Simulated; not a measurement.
# Timings for ThGa2: PBEsol and r²SCAN

The system is a crystal of composition ThGa2. A relaxation at fixed volume at the r²SCAN-D3(BJ)-ATM level (6 atoms, 10×10×10 k mesh) needed 54 s, on 8 threads of an Arm Neoverse V1.

Starting cell: 6 atoms, space group I4_1/amd, edges of 7.923 Å, angles of 149°, 149° and 44.4°, 21.95 Å³ per atom. Relaxations at fixed volume, run with an electronic-structure code. Settings: a 10×10×10 k mesh; no spin polarisation. Hardware for each run: 8 threads of an Arm Neoverse V1.
- PBEsol (plane waves to 420 eV with PAW): 19 s; no gap
- r²SCAN-D3(BJ)-ATM (plane waves to 500 eV with PAW): 54 s; no gap

No ratio is drawn from the two times, since the runs differ in settings.

The r²SCAN-D3(BJ)-ATM run was launched with `dft run input.yaml --threads 8 --pin off --max-ram 12288MiB --backend cpu --events-out ev --progress --plain --runs-dir out`.

Times are wall-clock times, each measured once on a host shared with other jobs, which makes it rough. The times of the program are those of a development build of December 2026. Results belong to these settings; their convergence is not shown here.
